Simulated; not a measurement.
# What r²SCAN and CCSD(T) cost for Si3H4ClF

Si3H4ClF (SMILES F[SiH2][Si](=[SiH2])Cl) has 9 atoms, and is taken here as neutral and with spin multiplicity 1. A run at the CCSD(T)/def2-SVP level (106 basis functions) took 8.1 s, on 1 thread of an Intel Xeon 6975P-C (Granite Rapids).

Neighbour distances: Si–Cl 2.10 Å, Si–Si 2.20 to 2.35 Å, Si–F 1.62 Å, Si–H 1.49 Å. Single points, computed with an electronic-structure code. Hardware for each run: 1 thread of an Intel Xeon 6975P-C (Granite Rapids).

| Method | Basis | Energy (hartree) | Correlation energy (hartree) | Wall time | Notes |
| --- | --- | --- | --- | --- | --- |
| MP2 | def2-TZVPP (255 functions) | −1428.98839 | −0.79105 | 9.9 s | 21 frozen orbitals |
| CCSD(T) | def2-SVP (106 functions) | −1428.27557 | −0.67977 | 8.1 s | 21 frozen orbitals |

No cost ratio is given, since the runs differ in settings.

Another geometry was used too. Neighbour distances: Si–Cl 2.14 Å, Si–Si 2.26 to 2.32 Å, Si–F 1.63 Å, Si–H 1.46 to 1.49 Å. Single point, run with an electronic-structure code. Settings: def2-SVP (106 functions); no search from other starts. r²SCAN-D4 took 1.6 s on 1 thread of an Intel Xeon 6975P-C (Granite Rapids). Result: energy −1430.29563 hartree, HOMO–LUMO gap 1.75 eV.

The CCSD(T)/def2-SVP run was launched with `dft run input.yaml --threads 1 --pin off --max-ram 2610MiB --events-out events.jsonl --progress --plain --runs-dir runs`.

Each time is the wall time of a single run on a shared host, where other jobs can slow it. The program was a development build of December 2026, and later builds may differ in speed. Unless noted, its times include a search for a lower state from other starts. The results hold for the settings shown, and need not be converged.
